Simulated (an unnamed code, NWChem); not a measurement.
# What PBE and CCSD(T) cost for CH8O2Si2

CH8O2Si2 (SMILES C[SiH](O)[SiH2]O) has 13 atoms, and is taken here as neutral and with spin multiplicity 1. A run at the CCSD(T)/def2-TZVPP level (289 basis functions) needed 6.0 s in the unnamed code, on one NVIDIA H100 GPU and 2 threads of an AMD EPYC 7R13 (Zen 3).

Neighbour distances include: Si–Si 2.35 Å, Si–O 1.66 to 1.67 Å, Si–C 1.86 Å, Si–H 1.49 Å. Single points, computed with the unnamed code. Each one ran with one NVIDIA H100 GPU and 2 threads of an AMD EPYC 7R13 (Zen 3).

| Method | Basis | Energy (hartree) | Correlation energy (hartree) | HOMO–LUMO gap (eV) | Dipole (D) | Wall time | Notes |
| --- | --- | --- | --- | --- | --- | --- | --- |
| PBE-D4 | def2-TZVPP (289 functions) | −772.03880 | – | 4.89 | 1.71 | 1.9 s | also forces |
| r²SCAN-D4 | def2-TZVPP (289 functions) | −772.40620 | – | 5.52 | 1.78 | 1.9 s | also forces |
| B3LYP-D4 | def2-TZVPP (289 functions) | −772.62198 | – | 6.57 | 1.87 | 3.5 s | also forces |
| PBE0-D4 | def2-TZVPP (289 functions) | −772.10656 | – | 6.97 | – | 1.9 s |  |
| ωB97X-V | def2-TZVPP (289 functions) | −772.40285 | – | 11.28 | – | 6.0 s |  |
| B2PLYP | def2-TZVPP (289 functions) | −772.17733 | – | – | – | 4.5 s | 13 frozen orbitals |
| MP2 | def2-QZVPP (551 functions) | −771.33398 | −0.97812 | – | – | 3.2 s | 13 frozen orbitals |
| CCSD(T) | def2-TZVPP (289 functions) | −771.31900 | −0.99083 | – | – | 6.0 s | 13 frozen orbitals |

No ratio to PBE-D4/def2-TZVPP is drawn for the higher levels, because of different settings or a GPU on a shared host.

Neighbour distances include: Si–Si 2.35 Å, Si–O 1.66 to 1.67 Å, Si–C 1.86 Å, Si–H 1.49 Å. Single points, run with NWChem 7.3.0.

| Method | Basis | Energy (hartree) | HOMO–LUMO gap (eV) | Dipole (D) | Notes |
| --- | --- | --- | --- | --- | --- |
| BP86 | 6-31+G* (114 functions) | −772.44576 | 4.96 | 2.10 | also forces |
| CAM-B3LYP | 6-31+G* (114 functions) | −772.33249 | 8.93 | 2.37 | also forces |
| B2PLYP | 6-31G (69 functions) | −771.70638 | – | – | 13 frozen orbitals |

The CCSD(T)/def2-TZVPP run was launched with `dft run in.yaml --threads 2 --pin off --events-out ev --progress --plain --max-ram 20480MiB --backend cuda --devices 0, --max-vram 18GiB`.

Each time is the wall time of a single run on a host shared with other jobs, which makes it rough. Other jobs may have used the GPU too. The times of the unnamed code are those of a development build of December 2026. Unless noted, its times include a search for a lower state from other starts. Results belong to these settings; their convergence is not shown here.
